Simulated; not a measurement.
What HF and r²SCAN cost for CBBrZn

CBBrZn has 4 atoms, and is taken here as neutral and with spin multiplicity 1. A run at the r²SCAN-D4/def2-SVP level (91 basis functions) finished in 2.0 s, on 2 threads of an Arm Neoverse V1. Every run below took under ten seconds.

Neighbour distances: C–Br 1.85 Å, Zn–B 1.90 Å, B–C 1.32 Å. Single points, computed with an electronic-structure code. Each one ran with 2 threads of an Arm Neoverse V1.

Method     Basis                    Energy (hartree)  Wall time  Notes
r²SCAN-D4  def2-SVP (91 functions)  −4415.65342       2.0 s      no search from other starts
HF         STO-3G (46 functions)    −4363.58253       2.3 s

No cost ratio is given, since the runs differ in settings.

The r²SCAN-D4/def2-SVP run was launched with:
    dft run input.yaml --threads 2 --pin off --max-ram 4350MiB --events-out events.jsonl --progress --plain --runs-dir runs

Each time is the wall time of a single run on a host shared with other jobs, which makes it rough. The times of the program are those of a development build of December 2026. Unless noted, its times include a search for a lower state from other starts. Results belong to these settings; their convergence is not shown here.
